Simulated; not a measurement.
# What HF and r²SCAN cost for C5H5N3O

C5H5N3O (SMILES CCc1nc(C#N)no1) has 14 atoms, and is taken here as neutral and with spin multiplicity 1. A run at the r²SCAN-D4/def2-SVP level (151 basis functions) took 1.7 s, on 4 threads of an Arm Neoverse V2. Every run below took under ten seconds.

Neighbour distances include: N–O 1.35 Å, C–O 1.34 Å, C–N 1.14 to 1.36 Å, C–C 1.41 to 1.53 Å. Single points, computed with an electronic-structure code. Each one ran with 4 threads of an Arm Neoverse V2.

| Method | Basis | Energy (hartree) | Wall time | Notes |
| --- | --- | --- | --- | --- |
| r²SCAN-D4 | def2-SVP (151 functions) | −432.39554 | 1.7 s | no search from other starts |
| HF | STO-3G (50 functions) | −424.96379 | 0.20 s |  |

No cost ratio is given, since the runs differ in settings.

The r²SCAN-D4/def2-SVP run was launched with `dft run input.yaml --threads 4 --pin off --max-ram 7830MiB --events-out events.jsonl --progress --plain --runs-dir runs`.

Each time is the wall time of a single run on a shared host, where other jobs can slow it. The times of the program are those of a development build of December 2026. Unless noted, its times include a search for a lower state from other starts. Results belong to these settings; their convergence is not shown here.
